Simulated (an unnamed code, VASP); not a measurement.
# Al15As16: results and run times by method

The system is a supercell of composition Al15As16 with a charge of −1 per cell. A run at the r²SCAN level (31 atoms, 3×3×3 shifted k mesh) finished in 41 min in VASP, with 1 MPI rank on an Intel Xeon.

Starting cell: 31 atoms, edges of 9.921 Å, angles of 109.5°, 24.25 Å³ per atom. Relaxation of the atoms, computed with the unnamed code. Further output: populations and fields on a grid. Settings: plane waves to 420 eV with PAW; a 2×2×2 k mesh; spin-polarised; PBE. Result: no gap, net moment 0.25 μB.

Another structure of this composition: 31 atoms, edges of 9.842 Å, angles of 109.5°, 23.68 Å³ per atom. Single point with forces, stress and populations, computed with VASP 6.6.1. Settings: plane waves to 440 eV with PAW (Al, As); a 3×3×3 shifted k mesh; spin-polarised. r²SCAN took 41 min with 1 MPI rank on an Intel Xeon. Result: no gap, largest force 0.356 eV/Å.

The time of r²SCAN includes a first step with PBE, which took 14 min.

Each step of the r²SCAN run was launched with `mpirun -np 1 vasp_std > vasp.out`.

Times are wall-clock times, each measured once on a host shared with other jobs, which makes it rough. Results belong to these settings; their convergence is not shown here.
